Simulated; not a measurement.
# AlBSi2H5F: results and run times by method

AlBSi2H5F has 10 atoms, and is taken here as neutral and with spin multiplicity 1. A run at the r²SCAN-D4/def2-SVP level (107 basis functions) finished in 1.2 s, on 2 threads of an Intel Xeon 6975P-C (Granite Rapids).

Neighbour distances include: Al–Si 2.44 Å, Al–F 1.68 Å, B–Si 1.87 to 1.92 Å, Al–H 1.56 to 1.58 Å. No bond of normal length joins AlBSi2H3F, H and H, which come within 0.81 Å. Single points, computed with an electronic-structure code. Hardware for each run: 2 threads of an Intel Xeon 6975P-C (Granite Rapids).

| Method | Basis | Energy (hartree) | HOMO–LUMO gap (eV) | Wall time | Notes |
| --- | --- | --- | --- | --- | --- |
| r²SCAN-D4 | def2-SVP (107 functions) | −948.49252 | 1.23 | 1.2 s | no search from other starts |
| HF | STO-3G (42 functions) | −935.28310 | – | 0.24 s |  |

No cost ratio is given, since the runs differ in settings.

The r²SCAN-D4/def2-SVP run was launched with `dft run input.yaml --threads 2 --pin off --max-ram 4350MiB --events-out events.jsonl --progress --plain --runs-dir runs`.

Each time is the wall time of a single run on a host shared with other jobs, which makes it rough. The times of the program are those of a development build of December 2026. Unless noted, its times include a search for a lower state from other starts. Results belong to these settings; their convergence is not shown here.
